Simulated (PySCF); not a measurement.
# Timings for C8H9: KT2 and PBE0

C8H9 (SMILES CC#CC#C[C+](C)C) has 17 atoms, and is taken here with a charge of +1 and with spin multiplicity 1. An NMR calculation at the PBE0/pcSseg-1 level (181 basis functions) needed 33 s in PySCF, on 1 thread of an Arm Neoverse V1. Every run below took under a minute.

Neighbour distances: C–C 1.22 to 1.47 Å, C–H 1.09 Å. NMR calculations, computed with PySCF 2.14.0 (with in-house routines). Settings: density fitting. Each one ran with 1 thread of an Arm Neoverse V1.

| Method | Basis | Mean C shielding (ppm) | Mean H shielding (ppm) | HOMO–LUMO gap (eV) | Wall time | Notes |
| --- | --- | --- | --- | --- | --- | --- |
| KT2 | ANO-RCC-VDZP (157 functions) | 80.6 | 28.20 | 1.85 | 38 s | continuum solvent, methanol |
| PBE0 | pcSseg-1 (181 functions) | 59.4 | 28.01 | 3.48 | 33 s | also field gradients, a triplet excitation and fields on a grid |

No ratio is drawn from the two times, since the runs differ in settings.

Times are wall-clock times, each measured once on a host shared with other jobs, which makes it rough. Results belong to these settings; their convergence is not shown here.
